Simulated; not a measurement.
# How long does PBE0 take for Cu2H4?

Cu2H4 has 6 atoms, and is taken here as neutral and with spin multiplicity 3, which need not be its ground state. A run at the PBE0-D4/def2-TZVP level (114 basis functions) needed 5.5 s, on 4 threads of an Intel Xeon Platinum 8259CL (Cascade Lake). Every run below took under ten seconds.

Neighbour distances: Cu–Cu 2.33 Å, Cu–H 1.50 to 1.66 Å. Single points, computed with an electronic-structure code. Settings: def2-TZVP (114 functions); unrestricted; no search from other starts. Each one ran with 4 threads of an Intel Xeon Platinum 8259CL (Cascade Lake).
- PBE-D4 (started from an earlier run): 2.6 s; energy −3282.81410 hartree
- r²SCAN-D4 (started from an earlier run): 5.5 s; energy −3283.28105 hartree
- PBE0-D4: 5.5 s; energy −3282.79575 hartree

No ratio to PBE-D4 is drawn for r²SCAN-D4 or PBE0-D4, because of different settings or a start from an earlier run.

The PBE0-D4 run was launched with `dft run in.yaml --threads 4 --pin off --events-out ev --progress --plain --max-ram 3916MiB`.

Times are wall-clock times, each measured once on a shared host, where other jobs can slow it. The times of the program are those of a development build of December 2026. Results belong to these settings; their convergence is not shown here.
